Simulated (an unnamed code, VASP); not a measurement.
# How long does G₀W₀@PBE take for KNaCl2?

The system is a crystal of composition KNaCl2. A run at the G₀W₀@PBE level (4 atoms, 4×4×4 k mesh) needed 13 min in the unnamed code, on 2 threads of an Arm Neoverse N1.

Cell: 4 atoms, space group R-3m, edges of 7.353 Å, angles of 33.1°, 26.35 Å³ per atom. Single points, run with the unnamed code. Settings: no spin polarisation.

| Method | Basis | k mesh | Gap (eV) | Pressure (GPa) | Largest force (eV/Å) | Wall time | Hardware | Notes |
| --- | --- | --- | --- | --- | --- | --- | --- | --- |
| PBE | PAW, 420 eV | 6×6×6 | 5.10 | 0.9 | 0.014 | 2.2 s | 4 threads, Arm Neoverse N1 | also forces, stress and fields on a grid |
| r²SCAN | PAW, 500 eV | 6×6×6 | 5.79 | 0.0 | 0.000 | 4.9 s | 2 threads, Arm Neoverse V2 | also forces and stress |
| HSE06 | PAW, 420 eV | 4×4×4 | 6.44 | 0.5 | 0.012 | 28 s | 4 threads, Arm Neoverse N1 | also forces and stress |
| PBE0 | PAW, 420 eV | 6×6×6 | 7.17 | 0.5 | 0.012 | 10 min | 2 threads, Arm Neoverse V2 | also forces, stress and bands on a path |
| G₀W₀@HSE06 | PAW, 420 eV | 4×4×4 | 8.44 | – | – | 25 min | 2 threads, Arm Neoverse N1 | 396 empty bands; screening to 140 eV; contour deformation |
| G₀W₀@LDA | PAW, 420 eV | 4×4×4 | 7.63 | – | – | 14 min | 2 threads, Arm Neoverse N1 | 396 empty bands; screening to 140 eV; contour deformation |
| G₀W₀@PBE | PAW, 420 eV | 4×4×4 | 7.80 | – | – | 13 min | 2 threads, Arm Neoverse N1 | 396 empty bands; screening to 140 eV; contour deformation |

No ratio to PBE is drawn for the higher levels, since the runs differ in hardware or settings. The gap is 2.07 eV wider with PBE0 than with PBE. The 8.44 eV of G₀W₀@HSE06 is a quasiparticle gap; its starting point has 6.44 eV.

Starting cell: 4 atoms, space group R-3m, edges of 4.197, 4.197 and 7.270 Å, angles of 73.2°, 73.2° and 60°, 26.14 Å³ per atom. Relaxations of cell and atoms, computed with VASP 6.6.1. Settings: no spin polarisation.

| Method | Basis | k mesh | Relaxed volume (Å³/atom) | Gap (eV) |
| --- | --- | --- | --- | --- |
| LDA | PAW (Cl, K_sv, Na_pv), 300 eV | 4×4×4 | 23.98 | 4.99 |
| r²SCAN | PAW (Cl, K_sv, Na_pv), 600 eV | 7×7×7 | 26.25 | 5.80 |

The G₀W₀@PBE run was launched with `dft run input.yaml --threads 2 --pin off --max-ram 3686MiB --backend cpu --events-out ev --progress --plain --runs-dir out`.

Each time is the wall time of a single run on a host shared with other jobs, which makes it rough. The times of the unnamed code are those of a development build of December 2026. Gaps are read on the k mesh, which can miss the band edges. The results hold for the settings shown, and need not be converged.
